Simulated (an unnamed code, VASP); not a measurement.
# The cost of calculations on Li32Cl32

The system is a supercell of composition Li32Cl32. A run at the HSE06 level (64 atoms, 1×1×1 shifted k mesh) took 3.1 min in the unnamed code, on 7 threads of an Arm Neoverse V2.

Cell: 64 atoms, edges of 10.133 Å, angles of 90°, 16.26 Å³ per atom. Single points with forces, populations and analysis of states, run with the unnamed code. Settings: a 1×1×1 shifted k mesh; no spin polarisation; symmetry off. Hardware for each run: 7 threads of an Arm Neoverse V2.
- r²SCAN (plane waves to 500 eV with PAW): 35 s; gap 4.53 eV, largest force 0.020 eV/Å
- HSE06 (plane waves to 420 eV with PAW): 3.1 min; gap 5.45 eV, largest force 0.048 eV/Å

No ratio is drawn from the two times, since the runs differ in settings.

Cell: 64 atoms, edges of 10.133 Å, angles of 90°, 16.26 Å³ per atom. Its atoms' positions may differ from those above. Single points with forces and stress, run with VASP 6.6.1. Settings: a 1×1×1 shifted k mesh; no spin polarisation; symmetry off.
- PBEsol (plane waves to 520 eV with PAW (Cl, Li_sv)): gap 6.48 eV, largest force 0.033 eV/Å
- HSE06 (plane waves to 650 eV with PAW (Cl, Li_sv); PRECFOCK = Fast): gap 8.05 eV, pressure 1.5 GPa, largest force 0.076 eV/Å

The HSE06 (unnamed code) run was launched with `dft run in.yaml --threads 7 --pin off --max-ram 13300MiB --runs-dir r --events-out ev --progress --plain`.

Times are wall-clock times, each measured once on a shared host, where other jobs can slow it. The times of the unnamed code are those of a development build of December 2026. Gaps lie between the cell's highest filled and lowest empty level on the k mesh. The results hold for the settings shown, and need not be converged.
